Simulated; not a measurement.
How long does CCSD(T) take for C8H10?

C8H10 has 18 atoms, and is taken here with a charge of +1 and with spin multiplicity 2. A run at the CCSD(T)/def2-TZVPP level (388 basis functions) took 3.3 min, on one NVIDIA H100 GPU and 2 threads of an AMD EPYC 7R13 (Zen 3). Every run below took under five minutes.

Neighbour distances: C–C 1.38 to 1.50 Å, C–H 1.08 to 1.09 Å. Single points, computed with an electronic-structure code. Settings: unrestricted. Each run used one NVIDIA H100 GPU and 2 threads of an AMD EPYC 7R13 (Zen 3).

Method     Basis                       Energy (hartree)  Correlation energy (hartree)  Wall time  Notes
PBE-D4     def2-TZVPP (388 functions)  −310.27451        –                             8.0 s
r²SCAN-D4  def2-TZVPP (388 functions)  −310.49899        –                             7.5 s
B3LYP-D4   def2-TZVPP (388 functions)  −310.71569        –                             8.0 s
PBE0-D4    def2-TZVPP (388 functions)  −310.31259        –                             6.0 s
ωB97M-V    def2-TZVPP (388 functions)  −310.53069        –                             13 s
B2PLYP     def2-TZVPP (388 functions)  −310.39028        –                             8.0 s      8 frozen orbitals
MP2        def2-QZVPP (756 functions)  −309.94452        −1.31249                      28 s       8 frozen orbitals
CCSD(T)    def2-TZVPP (388 functions)  −309.97653        −1.35784                      3.3 min    8 frozen orbitals

No ratio to PBE-D4/def2-TZVPP is drawn for the higher levels, because of different settings or searches for a lower state.

The CCSD(T)/def2-TZVPP run was launched with:
    dft run in.yaml --threads 2 --pin off --events-out ev --progress --plain --max-ram 32768MiB --backend cuda --devices 0, --max-vram 18GiB

Times are wall-clock times, each measured once on a host shared with other jobs, which makes it rough. Other jobs may have used the GPU too. The program was a development build of December 2026, and later builds may differ in speed. Unless noted, its times include a search for a lower state from other starts. Results belong to these settings; their convergence is not shown here.
